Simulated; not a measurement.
# How long does r²SCAN take for C2H3CaCl?

C2H3CaCl has 7 atoms, and is taken here as neutral and with spin multiplicity 1. A run at the r²SCAN-D4/def2-SVP level (85 basis functions) took 1.7 s, on 2 threads of an Arm Neoverse V2.

Neighbour distances include: Ca–Cl 2.50 Å, Ca–C 2.25 Å, C–Cl 1.84 Å, C–C 1.32 Å. Single points, run with an electronic-structure code. Hardware for each run: 2 threads of an Arm Neoverse V2.
- r²SCAN-D4 (def2-SVP, 85 functions; no search from other starts): 1.7 s; energy −1215.33138 hartree
- HF (STO-3G, 35 functions): 0.14 s; energy −1200.95595 hartree

No ratio is drawn from the two times, since the runs differ in settings.

The r²SCAN-D4/def2-SVP run was launched with `dft run input.yaml --threads 2 --pin off --max-ram 4350MiB --events-out events.jsonl --progress --plain --runs-dir runs`.

Each time is the wall time of a single run on a host shared with other jobs, which makes it rough. The times of the program are those of a development build of December 2026. Unless noted, its times include a search for a lower state from other starts. The results hold for the settings shown, and need not be converged.
